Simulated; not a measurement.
# How long does HSE06 take for Zn3P2?

The system is a crystal of composition Zn3P2. A run at the HSE06 level (10 atoms, 4×4×4 k mesh) took 28 s, on 8 threads of an Arm Neoverse V2. Every run below took under a minute.

Cell: 10 atoms, space group Pn-3m, edges of 5.617 Å, angles of 90°, 17.72 Å³ per atom. Single points with forces and stress, run with an electronic-structure code. Settings: no spin polarisation.
- PBEsol (plane waves to 420 eV with PAW (an earlier set); 10×10×10 mesh): 15 s on 4 threads of an Arm Neoverse V1; no gap, pressure 0.0 GPa
- r²SCAN (plane waves to 500 eV with PAW (an earlier set); 6×6×6 mesh): 10 s on 4 threads of an Arm Neoverse V1; no gap, pressure 1.4 GPa
- HSE06 (plane waves to 420 eV with PAW (an earlier set); 4×4×4 mesh): 28 s on 8 threads of an Arm Neoverse V2; no gap, pressure 3.2 GPa

No ratio to PBEsol is drawn for r²SCAN or HSE06, since the runs differ in hardware or settings.

Starting cell: 10 atoms, space group Pn-3m, edges of 5.716 Å, angles of 90°, 18.68 Å³ per atom. Relaxations of cell and atoms, run with an electronic-structure code. Settings: a 6×6×6 k mesh; no spin polarisation.
- PBE (plane waves to 420 eV with PAW (an earlier set)): 20 s on 4 threads of an Arm Neoverse V2; relaxed volume 18.61 Å³/atom, no gap
- r²SCAN (plane waves to 500 eV with PAW (an earlier set); also fields on a grid): 25 s on 4 threads of an Intel Xeon 6975P-C (Granite Rapids); relaxed volume 18.02 Å³/atom, no gap

No cost ratio is given, since the runs differ in hardware and settings.

The HSE06 run was launched with `dft run input.yaml --threads 8 --pin off --max-ram 22528MiB --backend cpu --events-out ev --progress --plain --runs-dir out`.

Each time is the wall time of a single run on a host shared with other jobs, which makes it rough. The program was a development build of December 2026, and later builds may differ in speed. The results hold for the settings shown, and need not be converged.
